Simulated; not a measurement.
# CH5BrSi: results and run times by method

CH5BrSi has 8 atoms, and is taken here as neutral and with spin multiplicity 1. A run at the r²SCAN-D4/def2-SVP level (89 basis functions) needed 2.2 s, on 2 threads of an Intel Xeon at 2.5 GHz (Skylake/Cascade Lake). Every run below took under ten seconds.

Neighbour distances: Si–Br 2.30 Å, Si–C 1.91 Å, C–H 1.09 Å. No bond of normal length joins CH3BrSi, H and H, which come within 0.79 Å. Single points, computed with an electronic-structure code. Each one ran with 2 threads of an Intel Xeon at 2.5 GHz (Skylake/Cascade Lake).

| Method | Basis | Energy (hartree) | Wall time | Notes |
| --- | --- | --- | --- | --- |
| r²SCAN-D4 | def2-SVP (89 functions) | −2904.23461 | 2.2 s | no search from other starts |
| HF | STO-3G (37 functions) | −2870.54385 | 0.48 s |  |

No ratio is drawn from the two times, since the runs differ in settings.

The r²SCAN-D4/def2-SVP run was launched with `dft run input.yaml --threads 2 --pin off --max-ram 4350MiB --events-out events.jsonl --progress --plain --runs-dir runs`.

Times are wall-clock times, each measured once on a host shared with other jobs, which makes it rough. The program was a development build of December 2026, and later builds may differ in speed. Unless noted, its times include a search for a lower state from other starts. Results belong to these settings; their convergence is not shown here.
